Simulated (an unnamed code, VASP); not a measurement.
# B25N25O: results and run times by method

The system is a slab of composition B25N25O. A run at the HSE06 level (51 atoms, 1×1×1 k mesh) needed 25 min in VASP, with 4 MPI ranks on an Intel Xeon Platinum 8259CL (Cascade Lake).

Cell: 51 atoms, edges of 12.518, 12.518 and 15.000 Å, angles of 90°, 90° and 120°. Single points with forces and stress, run with VASP 6.6.1. Settings: plane waves to 520 eV with PAW (B, N, O); a 1×1×1 k mesh; no spin polarisation.

| Method | Gap (eV) | Largest force (eV/Å) | Wall time | Hardware | Notes |
| --- | --- | --- | --- | --- | --- |
| PBEsol | 3.60 | 0.277 | 22 min | 1 MPI rank, AMD EPYC (Zen 3) | also fields on a grid |
| HSE06 | 5.17 | 0.199 | 25 min | 4 MPI ranks, Intel Xeon Platinum 8259CL (Cascade Lake) | PRECFOCK = Fast |

No cost ratio is given, since the runs differ in hardware and settings. From PBEsol to HSE06 the gap goes from 3.60 to 5.17 eV. The time of HSE06 includes a first step with PBE, which took 3.4 min.

The cell is the same as above. Single point with forces, populations and analysis of states, computed with the unnamed code. Settings: plane waves to 420 eV with PAW; a 1×1×1 k mesh; no spin polarisation. HSE06 result: gap 5.18 eV, largest force 0.478 eV/Å.

Each step of the HSE06 (VASP) run was launched with `mpirun -np 4 vasp_gam > vasp.out`.

Times are wall-clock times, each measured once on a shared host, where other jobs can slow it. The unnamed code was a development build of December 2026. Gaps lie between the cell's highest filled and lowest empty level on the k mesh. Results belong to these settings; their convergence is not shown here.
